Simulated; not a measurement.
# How long does CCSD(T) take for C3H10GeSSi?

C3H10GeSSi (SMILES C[S][GeH2][SiH]1CC1) has 16 atoms, and is taken here as neutral and with spin multiplicity 1. A run at the CCSD(T)/def2-SVP level (160 basis functions) took 47 s, on 4 threads of an Arm Neoverse V2. Every run below took under a minute.

Neighbour distances include: Ge–S 2.23 Å, Ge–Si 2.36 Å, C–S 1.83 Å, Si–C 1.88 Å. Single points, computed with an electronic-structure code. Hardware for each run: 4 threads of an Arm Neoverse V2.
- MP2 (def2-TZVPP, 365 functions; 22 frozen orbitals): 13 s; energy −2882.38203 hartree, correlation energy −1.07906 hartree
- CCSD(T) (def2-SVP, 160 functions; 22 frozen orbitals): 47 s; energy −2881.65562 hartree, correlation energy −0.98952 hartree

No ratio is drawn from the two times, since the runs differ in settings.

Another geometry was used too. Neighbour distances include: Ge–S 2.22 Å, Ge–Si 2.34 Å, C–S 1.82 Å, Si–C 1.89 Å. Single point, computed with an electronic-structure code. Settings: def2-SVP (160 functions); no search from other starts. r²SCAN-D4 took 2.6 s on 4 threads of an Arm Neoverse V2. Result: energy −2884.31255 hartree.

The CCSD(T)/def2-SVP run was launched with `dft run input.yaml --threads 4 --pin off --max-ram 7830MiB --events-out events.jsonl --progress --plain --runs-dir runs`.

Times are wall-clock times, each measured once on a shared host, where other jobs can slow it. The program was a development build of December 2026, and later builds may differ in speed. Unless noted, its times include a search for a lower state from other starts. Results belong to these settings; their convergence is not shown here.
